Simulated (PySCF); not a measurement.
# What PBE0 and HSE06 cost for C3H8OS2Si

C3H8OS2Si (SMILES CO[SiH]1SCCS1) has 15 atoms, and is taken here as neutral and with spin multiplicity 1. An NMR calculation at the HSE06/pcSseg-1 level (180 basis functions) took 62 s in PySCF, on 1 thread of an Arm Neoverse V2. Every run below took under five minutes.

Neighbour distances include: Si–S 2.13 to 2.14 Å, Si–O 1.61 Å, C–S 1.82 to 1.83 Å, C–O 1.40 Å. NMR calculations, computed with PySCF 2.14.0 (with in-house routines). Settings: pcSseg-1 (180 functions); density fitting. Hardware for each run: 1 thread of an Arm Neoverse V2.
- HSE06: 62 s; mean C shielding 141.1 ppm, mean H shielding 28.06 ppm, HOMO–LUMO gap 5.92 eV
- PBE0 (also field gradients): 27 s; mean C shielding 142.1 ppm, mean H shielding 28.06 ppm, HOMO–LUMO gap 6.70 eV

No ratio is drawn from the two times, since the runs differ in settings.

Times are wall-clock times, each measured once on a host shared with other jobs, which makes it rough. The results hold for the settings shown, and need not be converged.
